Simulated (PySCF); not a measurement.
# How long does G₀W₀@PBE0 take for MgH2S?

The system is MgH2S in a periodic box. A run at the G₀W₀@PBE0 level (4 atoms, 1×1×1 k mesh) finished in 11 s in PySCF, on 2 threads of an Arm Neoverse V2, building on an earlier run.

Cell: 4 atoms, edges of 10.000, 13.000 and 12.000 Å, angles of 90°. Single points, run with PySCF 2.14.0. Settings: Gaussian basis cc-pvdz (all-electron); a 1×1×1 k mesh; no spin polarisation; integrals read from an earlier run. Hardware for each run: 2 threads of an Arm Neoverse V2.

| Method | Gap (eV) | Correlation energy (eV/atom) | Wall time | Notes |
| --- | --- | --- | --- | --- |
| RPA@PBE | – | −2.171 | 12 s | 6 frozen bands; time includes a second solve with a finite-size correction |
| G₀W₀@PBE0 | 9.50 | – | 11 s | 6 frozen bands |

No cost ratio is given, because of a start from an earlier run. The 9.50 eV of G₀W₀@PBE0 is a quasiparticle gap; its starting point has 6.20 eV.

The G₀W₀@PBE0 run was launched with `OMP_NUM_THREADS=2 python -u run.py > log`.

Times are wall-clock times, each measured once on a host shared with other jobs, which makes it rough. Gaps lie between the cell's highest filled and lowest empty level on the k mesh. The results hold for the settings shown, and need not be converged.
